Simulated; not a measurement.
# Ga2H6O2: results and run times by method

Ga2H6O2 has 10 atoms, and is taken here as neutral and with spin multiplicity 1. A run at the r²SCAN-D4/def2-SVP level (122 basis functions) took 2.9 s, on 2 threads of an Arm Neoverse V1. Every run below took under ten seconds.

Neighbour distances: Ga–Ga 2.85 Å, Ga–O 1.70 to 2.03 Å, Ga–H 1.51 to 1.70 Å, O–H 0.95 to 0.96 Å. Single points, run with an electronic-structure code. Hardware for each run: 2 threads of an Arm Neoverse V1.

| Method | Basis | Energy (hartree) | HOMO–LUMO gap (eV) | Wall time | Notes |
| --- | --- | --- | --- | --- | --- |
| r²SCAN-D4 | def2-SVP (122 functions) | −4003.10936 | 5.61 | 2.9 s | no search from other starts |
| HF | STO-3G (52 functions) | −3952.96325 | – | 0.42 s |  |

No cost ratio is given, since the runs differ in settings.

The r²SCAN-D4/def2-SVP run was launched with `dft run input.yaml --threads 2 --pin off --max-ram 5220MiB --events-out events.jsonl --progress --plain --runs-dir runs`.

Times are wall-clock times, each measured once on a shared host, where other jobs can slow it. The times of the program are those of a development build of December 2026. Unless noted, its times include a search for a lower state from other starts. The results hold for the settings shown, and need not be converged.
